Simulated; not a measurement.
What LDA and CCSD(T) cost for C4H12ClHfNO2

C4H12ClHfNO2 has 21 atoms, and is taken here as neutral and with spin multiplicity 1. A run at the CCSD(T)/def2-TZVPP level (483 basis functions) needed 55 s, on one NVIDIA H100 GPU and 4 threads of an AMD EPYC 7R13 (Zen 3). Every run below took under a minute.

Neighbour distances include: Hf–Cl 2.39 Å, Hf–O 1.91 to 1.93 Å, Hf–N 2.03 Å, Hf–C 3.06 to 3.11 Å. Single points, run with an electronic-structure code. Settings: core potential. Each run used one NVIDIA H100 GPU and 4 threads of an AMD EPYC 7R13 (Zen 3).

Method     Basis                       Energy (hartree)  Correlation energy (hartree)  HOMO–LUMO gap (eV)  Dipole (D)  Wall time  Notes
LDA        def2-TZVPP (483 functions)  −868.85867        –                             4.29                –           5.0 s
revPBE-D4  def2-TZVPP (483 functions)  −873.37453        –                             4.45                –           4.6 s
B97M-V     def2-TZVPP (483 functions)  −873.32398        –                             4.89                –           6.5 s
r²SCAN-D4  def2-TZVPP (483 functions)  −873.28026        –                             4.89                3.25        6.0 s      also forces
HSE06-D4   def2-TZVPP (483 functions)  −872.88211        –                             5.72                –           6.0 s
PBE0-D4    def2-TZVPP (483 functions)  −872.91163        –                             6.47                –           2.7 s
ωB97X-V    def2-TZVPP (483 functions)  −873.28159        –                             10.41               –           7.5 s
PBE-QIDH   def2-TZVPP (483 functions)  −872.69034        –                             –                   –           6.5 s      12 frozen orbitals
MP2        def2-QZVPP (910 functions)  −872.13341        −2.07552                      –                   –           7.0 s      12 frozen orbitals
RPA@PBE    def2-TZVPP (483 functions)  −872.94121        −3.03219                      –                   –           7.0 s      12 frozen orbitals
CCSD(T)    def2-TZVPP (483 functions)  −872.07724        −2.04983                      –                   –           55 s       12 frozen orbitals

No ratio to LDA/def2-TZVPP is drawn for the higher levels, because of different settings or a GPU on a shared host. A busy host probably lengthened several of these runs.

The CCSD(T)/def2-TZVPP run was launched with:
    dft run in.yaml --threads 4 --pin off --events-out ev --progress --plain --max-ram 46080MiB --backend cuda --devices 0, --max-vram 37GiB

Times are wall-clock times, each measured once on a host shared with other jobs, which makes it rough. Other jobs may have used the GPU too. The program was a development build of December 2026, and later builds may differ in speed. Unless noted, its times include a search for a lower state from other starts. The results hold for the settings shown, and need not be converged.
